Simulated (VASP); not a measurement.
# Timings for SrNiSi: PBE and r²SCAN

The system is a crystal of composition SrNiSi. A run at the r²SCAN level (3 atoms, 12×12×8 k mesh) needed 11 min in VASP, with 1 MPI rank on an Intel Xeon.

Cell: 3 atoms, space group P-6m2, edges of 3.985, 3.985 and 4.756 Å, angles of 90°, 90° and 120°, 21.80 Å³ per atom. Single points with forces and stress, computed with VASP 6.6.1.

| Method | Basis | k mesh | Gap (eV) | Pressure (GPa) | Wall time | Hardware | Notes |
| --- | --- | --- | --- | --- | --- | --- | --- |
| PBE+U | PAW (Ni, Si, Sr_sv), 600 eV | 8×8×6 | none | −1.8 | 2.3 min | 1 MPI rank, AMD EPYC 7R13 (Zen 3) | U = 7 eV on Ni; spin-polarised; also populations |
| r²SCAN | PAW (Ni, Si, Sr_sv), 660 eV | 12×12×8 | none | −0.9 | 11 min | 1 MPI rank, Intel Xeon | no spin polarisation |

No cost ratio is given, since the runs differ in hardware and settings. The time of r²SCAN includes a first step with PBE, which took 3.7 min. A busy host probably lengthened the run of PBE+U.

Each step of the r²SCAN run was launched with `mpirun -np 1 vasp_std > vasp.out`.

Times are wall-clock times, each measured once on a host shared with other jobs, which makes it rough. Some runs may not have reached the lowest state. The results hold for the settings shown, and need not be converged.
